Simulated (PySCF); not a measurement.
What PBE and PBE0 cost for GeSi2PH7O2

GeSi2PH7O2 (SMILES [OH][Ge][O]P([SiH3])[SiH3]) has 13 atoms, and is taken here as neutral and with spin multiplicity 1. An NMR calculation at the PBE0/pcSseg-1 level (182 basis functions) needed 40 s in PySCF, on 1 thread of an Arm Neoverse V1.

Neighbour distances include: Ge–O 1.76 to 1.78 Å, Si–P 2.24 Å, P–O 1.65 Å, Si–H 1.46 to 1.47 Å. NMR calculations, computed with PySCF 2.14.0 (with in-house routines). Settings: density fitting. Each run used 1 thread of an Arm Neoverse V1.

Method  Basis                     Mean H shielding (ppm)  HOMO–LUMO gap (eV)  Wall time  Notes
PBE     pcSseg-0 (96 functions)   28.57                   3.51                16 s
PBE0    pcSseg-1 (182 functions)  27.25                   5.03                40 s       also field gradients

No cost ratio is given, since the runs differ in settings.

Times are wall-clock times, each measured once on a host shared with other jobs, which makes it rough. The results hold for the settings shown, and need not be converged.
